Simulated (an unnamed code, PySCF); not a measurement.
C5H5N3: results and run times by method

C5H5N3 (SMILES [H]N=Cc1ncccn1) has 13 atoms, and is taken here as neutral and with spin multiplicity 1. A run at the CCSD(T)/def2-SVP level (137 basis functions) took 23 s in the unnamed code, on 4 threads of an Arm Neoverse V2.

Neighbour distances: C–N 1.26 to 1.33 Å, C–C 1.39 to 1.48 Å, N–H 1.02 Å, C–H 1.08 Å. NMR calculations, run with PySCF 2.14.0 (with in-house routines). Settings: pcSseg-1 (161 functions); density fitting.

Method  Mean C shielding (ppm)  Mean H shielding (ppm)  HOMO–LUMO gap (eV)  Notes
PBE     26.0                    22.01                   3.09                continuum solvent, chloroform
PBE0    29.4                    22.09                   5.47                also field gradients and fields on a grid

Another geometry was used too. Neighbour distances: C–N 1.27 to 1.34 Å, C–C 1.39 to 1.49 Å, N–H 1.03 Å, C–H 1.09 to 1.10 Å. Single points, run with the unnamed code. Each run used 4 threads of an Arm Neoverse V2.

Method   Basis                       Energy (hartree)  Correlation energy (hartree)  Wall time  Notes
MP2      def2-TZVPP (318 functions)  −357.07311        −1.36264                      8.1 s      8 frozen orbitals
CCSD(T)  def2-SVP (137 functions)    −356.51317        −1.20450                      23 s       8 frozen orbitals

No ratio is drawn from the two times, since the runs differ in settings.

Neighbour distances: C–N 1.26 to 1.33 Å, C–C 1.39 to 1.48 Å, N–H 1.02 Å, C–H 1.08 Å. Single point, computed with the unnamed code. Settings: def2-SVP (137 functions); no search from other starts. r²SCAN-D4 took 1.4 s on 4 threads of an Arm Neoverse V2. Result: energy −357.30331 hartree.

The CCSD(T)/def2-SVP run was launched with:
    dft run input.yaml --threads 4 --pin off --max-ram 7830MiB --events-out events.jsonl --progress --plain --runs-dir runs

Each time is the wall time of a single run on a host shared with other jobs, which makes it rough. The unnamed code was a development build of December 2026, and later builds may differ in speed. Unless noted, its times include a search for a lower state from other starts. The results hold for the settings shown, and need not be converged.
